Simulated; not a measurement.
# What PBE and HSE06 cost for GeSiO4

The system is a crystal of composition GeSiO4. A run at the HSE06 level (12 atoms, 4×4×4 k mesh) took 62 s, on one NVIDIA H100 GPU and 2 threads of an AMD EPYC 7R13 (Zen 3). Every run below took under five minutes.

Cell: 12 atoms, space group P2_1/m, edges of 5.984, 3.649 and 5.923 Å, angles of 90°, 75.8° and 90°, 10.45 Å³ per atom. Single points with forces, stress and bands on a path, computed with an electronic-structure code. Settings: no spin polarisation. Hardware for each run: one NVIDIA H100 GPU and 2 threads of an AMD EPYC 7R13 (Zen 3).
- PBE (plane waves to 420 eV with PAW; 4×8×4 mesh): 7.8 s; gap 3.61 eV, pressure 8.1 GPa, largest force 0.514 eV/Å
- r²SCAN (plane waves to 500 eV with PAW; 4×8×4 mesh): 5.3 s; gap 4.31 eV, pressure 0.0 GPa, largest force 0.003 eV/Å
- HSE06 (plane waves to 420 eV with PAW; 4×4×4 mesh): 62 s; gap 5.51 eV, pressure −0.5 GPa, largest force 0.175 eV/Å
- PBE0 (plane waves to 420 eV with PAW; 4×4×4 mesh; also fields on a grid): 50 s; gap 6.25 eV, pressure −0.6 GPa, largest force 0.180 eV/Å

No ratio to PBE is drawn for r²SCAN, HSE06 or PBE0, since the runs differ in settings.

Starting cell: 12 atoms, space group P2_1/m, edges of 6.616, 3.709 and 5.931 Å, angles of 90°, 77.2° and 90°, 11.83 Å³ per atom. Relaxation of cell and atoms, computed with an electronic-structure code. Settings: plane waves to 500 eV with PAW; a 4×6×4 k mesh; no spin polarisation. r²SCAN took 25 s on one NVIDIA H100 GPU and 2 threads of an AMD EPYC 7R13 (Zen 3). Result: relaxed volume 10.45 Å³/atom, gap 4.31 eV.

Times are wall-clock times, each measured once on a shared host, where other jobs can slow it. Other jobs may have used the GPU too. The times of the program are those of a development build of December 2026. Gaps are read on the k mesh, which can miss the band edges. The results hold for the settings shown, and need not be converged.
